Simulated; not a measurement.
Si3NH8Br at 2 levels of theory: results, times and hardware

Si3NH8Br (SMILES N[SiH](Br)[SiH2][SiH3]) has 13 atoms, and is taken here as neutral and with spin multiplicity 3, which need not be its ground state. A run at the PBE0/def2-SVPD level (197 basis functions) finished in 2.6 min, on 2 threads of an Intel Xeon at 2.5 GHz (Skylake/Cascade Lake). Every run below took under five minutes.

Neighbour distances include: Si–Br 2.28 Å, Si–Si 2.34 to 2.35 Å, Si–N 1.72 Å, Si–H 1.49 to 1.50 Å. Single point, computed with an electronic-structure code. Settings: def2-SVPD (197 functions); unrestricted. PBE0 took 2.6 min on 2 threads of an Intel Xeon at 2.5 GHz (Skylake/Cascade Lake). Result: energy −3500.72376 hartree.

Another geometry was used too. Neighbour distances include: Si–Br 2.27 Å, Si–Si 2.31 Å, Si–N 1.72 Å, Si–H 1.46 to 1.47 Å. Single point, computed with an electronic-structure code. Settings: def2-SVP (140 functions); unrestricted; no search from other starts. r²SCAN-D4 took 28 s on 2 threads of an Intel Xeon at 2.5 GHz (Skylake/Cascade Lake). Result: energy −3501.31155 hartree.

The PBE0/def2-SVPD run was launched with:
    dft run input.yaml --threads 2 --pin off --max-ram 5220MiB --events-out events.jsonl --progress --plain --runs-dir runs

Times are wall-clock times, each measured once on a host shared with other jobs, which makes it rough. The times of the program are those of a development build of December 2026. Unless noted, its times include a search for a lower state from other starts. The results hold for the settings shown, and need not be converged.
